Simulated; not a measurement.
# AlSiPH6 at 4 levels of theory: results, times and hardware

AlSiPH6 (SMILES [SiH3][Al][PH3+]) has 9 atoms, and is taken here with a charge of +1 and with spin multiplicity 2. A run at the CCSD(T)/def2-SVP level (84 basis functions) finished in 4.8 s, on 2 threads of an Intel Xeon Platinum 8259CL (Cascade Lake).

Neighbour distances: Al–P 2.57 Å, Al–Si 2.49 Å, P–H 1.42 Å, Si–H 1.49 Å. Single points, computed with an electronic-structure code. Settings: unrestricted. Each one ran with 2 threads of an Intel Xeon Platinum 8259CL (Cascade Lake).

| Method | Basis | Energy (hartree) | Correlation energy (hartree) | Wall time | Notes |
| --- | --- | --- | --- | --- | --- |
| PBE0 | def2-TZVPD (183 functions) | −876.23878 | – | 7.8 s | also forces |
| MP2 | def2-TZVPP (210 functions) | −875.18075 | −0.32915 | 5.4 s | 15 frozen orbitals |
| CCSD(T) | def2-SVP (84 functions) | −874.87455 | −0.33163 | 4.8 s | 15 frozen orbitals |

No ratio to PBE0/def2-TZVPD is drawn for MP2/def2-TZVPP or CCSD(T)/def2-SVP, since the runs differ in settings.

Another geometry was used too. Neighbour distances: Al–P 2.48 Å, Al–Si 2.49 Å, P–H 1.39 to 1.40 Å, Si–H 1.47 to 1.50 Å. Single point, run with an electronic-structure code. Settings: def2-SVP (84 functions); unrestricted; no search from other starts. r²SCAN-D4 took 2.4 s on 2 threads of an Intel Xeon Platinum 8259CL (Cascade Lake). Result: energy −876.20188 hartree.

The CCSD(T)/def2-SVP run was launched with `dft run input.yaml --threads 2 --pin off --max-ram 4350MiB --events-out events.jsonl --progress --plain --runs-dir runs`.

Each time is the wall time of a single run on a shared host, where other jobs can slow it. The times of the program are those of a development build of December 2026. Unless noted, its times include a search for a lower state from other starts. The results hold for the settings shown, and need not be converged.
